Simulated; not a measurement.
Timings for CH6AlCl: PBE and PBE0

CH6AlCl has 9 atoms, and is taken here as neutral and with spin multiplicity 1. A geometry optimisation at the PBE0/def2-SVP level (80 basis functions) needed 26 s, on 1 thread of an Arm Neoverse V2. Every run below took under a minute.

Neighbour distances at the start: Al–C 1.97 Å, Cl–H 1.33 Å, Al–H 1.59 Å, C–H 1.10 to 1.11 Å. No bond of normal length joins CH5Al and HCl, which come within 2.12 Å. Geometry optimisation, run with an electronic-structure code. Settings: def2-SVP (80 functions). PBE0 took 26 s on 1 thread of an Arm Neoverse V2. Result: energy −743.76035 hartree, dipole 2.94 D.

Neighbour distances at the start: Al–C 1.97 Å, Cl–H 1.34 Å, Al–H 1.61 Å, C–H 1.11 Å. No bond of normal length joins CH5Al and HCl, which come within 2.12 Å. Geometry optimisation, run with an electronic-structure code. Settings: 6-31G* (65 functions). PBE-D4 took 17 s on 1 thread of an Arm Neoverse V2. Result: energy −743.89627 hartree, dipole 2.86 D.

The PBE0/def2-SVP run was launched with:
    dft run input.yaml --threads 1 --pin off --max-ram 2048MiB --backend cpu --events-out ev --progress --plain --runs-dir out

Each time is the wall time of a single run on a host shared with other jobs, which makes it rough. The times of the program are those of a development build of December 2026. Unless noted, its times include a search for a lower state from other starts. The results hold for the settings shown, and need not be converged.
